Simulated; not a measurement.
# C2H7BN2S: results and run times by method

C2H7BN2S (SMILES C=CSB(N)N) has 13 atoms, and is taken here as neutral and with spin multiplicity 3, which need not be its ground state. A run at the PBE0/def2-SVPD level (183 basis functions) took 7.5 s, on 2 threads of an Intel Xeon at 2.7 GHz. Every run below took under ten seconds.

Neighbour distances include: C–S 1.77 Å, B–S 1.86 Å, C–C 1.34 Å, B–N 1.41 Å. Single point, computed with an electronic-structure code. Settings: def2-SVPD (183 functions); unrestricted. PBE0 took 7.5 s on 2 threads of an Intel Xeon at 2.7 GHz. Result: energy −612.27216 hartree.

Another geometry was used too. Neighbour distances include: C–S 1.76 Å, B–S 1.84 Å, C–C 1.32 Å, B–N 1.40 Å. Single point, computed with an electronic-structure code. Settings: def2-SVP (123 functions); unrestricted; no search from other starts. r²SCAN-D4 took 4.8 s on 2 threads of an Intel Xeon at 2.7 GHz. Result: energy −612.48700 hartree.

The PBE0/def2-SVPD run was launched with `dft run input.yaml --threads 2 --pin off --max-ram 4350MiB --events-out events.jsonl --progress --plain --runs-dir runs`.

Each time is the wall time of a single run on a shared host, where other jobs can slow it. The program was a development build of December 2026, and later builds may differ in speed. Unless noted, its times include a search for a lower state from other starts. Results belong to these settings; their convergence is not shown here.
